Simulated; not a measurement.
# How long does MP2 take for C14H8N2?

C14H8N2 (SMILES c1cc2ncc3ccc4nccc(c2c1)c34) has 24 atoms, and is taken here as neutral and with spin multiplicity 1. A run at the MP2/def2-SVP level (264 basis functions) took 37 s, on 4 threads of an Arm Neoverse V1, building on an earlier run.

Neighbour distances: C–N 1.30 to 1.35 Å, C–C 1.35 to 1.52 Å, C–H 1.09 to 1.10 Å. Single points, computed with an electronic-structure code. Settings: no search from other starts; started from an earlier run. Hardware for each run: 4 threads of an Arm Neoverse V1.

| Method | Basis | Energy (hartree) | Correlation energy (hartree) | HOMO–LUMO gap (eV) | Dipole (D) | Wall time | Notes |
| --- | --- | --- | --- | --- | --- | --- | --- |
| PBE-D4 | def2-SVP (264 functions) | −646.53764 | – | 1.43 | – | 8.0 s |  |
| r²SCAN-D4 | def2-TZVP (544 functions) | −647.63100 | – | 1.57 | 1.16 | 41 s | also forces |
| PBE0-D4 | def2-SVP (264 functions) | −646.57024 | – | 2.95 | – | 14 s |  |
| MP2 | def2-SVP (264 functions) | −645.26752 | −2.10750 | – | – | 37 s | 16 frozen orbitals |

No ratio to PBE-D4/def2-SVP is drawn for r²SCAN-D4/def2-TZVP, PBE0-D4/def2-SVP or MP2/def2-SVP, because of different settings or a start from an earlier run.

The MP2/def2-SVP run was launched with `dft run in.yaml --threads 4 --pin off --events-out ev --progress --plain --max-ram 6963MiB`.

Each time is the wall time of a single run on a shared host, where other jobs can slow it. The program was a development build of December 2026, and later builds may differ in speed. Results belong to these settings; their convergence is not shown here.
